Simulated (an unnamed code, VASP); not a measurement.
# How long does r²SCAN take for SnSiO4?

The system is a crystal of composition SnSiO4. A relaxation of cell and atoms at the r²SCAN+rVV10 level (6 atoms, 8×8×8 k mesh) took 94 min in VASP, with 1 MPI rank on an AMD EPYC (Zen 5).

Starting cell: 6 atoms, space group R-3m, edges of 5.350 Å, angles of 40°, 9.52 Å³ per atom. Relaxation of cell and atoms, computed with VASP 6.6.1. Settings: plane waves to 660 eV with PAW (O, Si, Sn_d); an 8×8×8 k mesh; no spin polarisation. r²SCAN+rVV10 took 94 min with 1 MPI rank on an AMD EPYC (Zen 5). Result: relaxed volume 9.40 Å³/atom, gap 1.46 eV.

The time of r²SCAN+rVV10 includes a first relaxation with PBE, which took 17 min.

Starting cell: 12 atoms, space group P1, edges of 5.410, 10.627 and 5.311 Å, angles of 40°, 40.2° and 39.2°, 9.40 Å³ per atom. Relaxation of cell and atoms, run with the unnamed code. Settings: plane waves to 420 eV with PAW; a 6×4×6 k mesh; no spin polarisation; PBEsol. Result: relaxed volume 11.73 Å³/atom, gap 2.11 eV.

Each step of the r²SCAN+rVV10 run was launched with `mpirun -np 1 vasp_std > vasp.out`.

Each time is the wall time of a single run on a host shared with other jobs, which makes it rough. The unnamed code was a development build of December 2026. Gaps are read on the k mesh, which can miss the band edges. Results belong to these settings; their convergence is not shown here.
